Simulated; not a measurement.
# How long does r²SCAN take for CsWSbO6?

The system is a crystal of composition CsWSbO6. A run at the r²SCAN level (18 atoms, 5×5×5 k mesh) took 96 s, on 1 thread of an Intel Xeon Platinum 8488C (Sapphire Rapids). Every run below took under five minutes.

Cell: 18 atoms, space group Imma, edges of 7.404 Å, angles of 120.7°, 119.7° and 89.6°, 15.89 Å³ per atom. Single points with forces, stress, populations and field gradients, run with an electronic-structure code. Settings: a 5×5×5 k mesh; no spin polarisation. Each run used 1 thread of an Intel Xeon Platinum 8488C (Sapphire Rapids).
- PBE (plane waves to 420 eV with PAW): 53 s; gap 2.52 eV, pressure −2.3 GPa, largest force 0.642 eV/Å
- r²SCAN (plane waves to 500 eV with PAW): 96 s; gap 2.96 eV, pressure −7.6 GPa, largest force 0.789 eV/Å

No ratio is drawn from the two times, since the runs differ in settings. The forces show that the atoms are well away from equilibrium.

The r²SCAN run was launched with `dft run input.yaml --threads 1 --pin off --max-ram 2560MiB --backend cpu --events-out ev --progress --plain --runs-dir out`.

Each time is the wall time of a single run on a shared host, where other jobs can slow it. The times of the program are those of a development build of December 2026. Gaps are read on the k mesh, which can miss the band edges. Results belong to these settings; their convergence is not shown here.
